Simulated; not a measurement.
CH6O4Sn at 12 levels of theory: results, times and hardware

CH6O4Sn (SMILES C[O][Sn]([OH])([OH])[OH]) has 12 atoms, and is taken here as neutral and with spin multiplicity 1. A run at the CCSD(T)/def2-SVP level (126 basis functions) needed 26 s, on 4 threads of an Arm Neoverse V2. Every run below took under a minute.

Neighbour distances: Sn–O 1.94 to 1.95 Å, C–O 1.41 Å, O–H 0.96 Å, C–H 1.09 to 1.10 Å. Single points, computed with an electronic-structure code. Settings: core potential. Each run used 4 threads of an Arm Neoverse V2.

Method        Basis                       Energy (hartree)  Correlation energy (hartree)  HOMO–LUMO gap (eV)  Dipole (D)  Wall time  Notes
LDA           def2-TZVPP (289 functions)  −554.26285        –                             3.80                –           1.7 s
BLYP-D4       def2-TZVPP (289 functions)  −557.03040        –                             3.91                –           2.9 s
B97M-V        def2-TZVPP (289 functions)  −557.04055        –                             4.64                –           12 s
r²SCAN-D4     def2-TZVPP (289 functions)  −557.04646        –                             4.61                0.75        6.5 s      also forces
HF            def2-TZVPP (289 functions)  −554.37902        –                             –                   0.86        5.5 s      also forces
CAM-B3LYP-D4  def2-TZVPP (289 functions)  −557.00954        –                             9.05                –           5.5 s
HSE06-D4      def2-TZVPP (289 functions)  −556.75489        –                             5.82                –           5.5 s
PBE0-D4       def2-TZVPP (289 functions)  −556.77255        –                             6.60                –           4.7 s
B2PLYP        def2-TZVPP (289 functions)  −556.69848        –                             –                   –           9.5 s      9 frozen orbitals
MP2           def2-TZVPP (289 functions)  −555.84332        −1.46429                      –                   –           6.5 s      9 frozen orbitals
RPA@PBE       def2-TZVPP (289 functions)  −556.49032        −2.20233                      –                   –           12 s       9 frozen orbitals
CCSD(T)       def2-SVP (126 functions)    −554.98528        −1.06606                      –                   –           26 s       9 frozen orbitals

At the same numerical settings on the same kind of machine, B2PLYP/def2-TZVPP took about 5.6 times as long as LDA/def2-TZVPP, MP2/def2-TZVPP about 3.8 times and RPA@PBE/def2-TZVPP about 6.8 times. No ratio to LDA/def2-TZVPP is drawn for r²SCAN-D4/def2-TZVPP or CCSD(T)/def2-SVP, since the runs differ in settings.

The CCSD(T)/def2-SVP run was launched with:
    dft run in.yaml --threads 4 --pin off --events-out ev --progress --plain --max-ram 11315MiB

Each time is the wall time of a single run on a host shared with other jobs, which makes it rough. The program was a development build of December 2026, and later builds may differ in speed. Unless noted, its times include a search for a lower state from other starts. The results hold for the settings shown, and need not be converged.
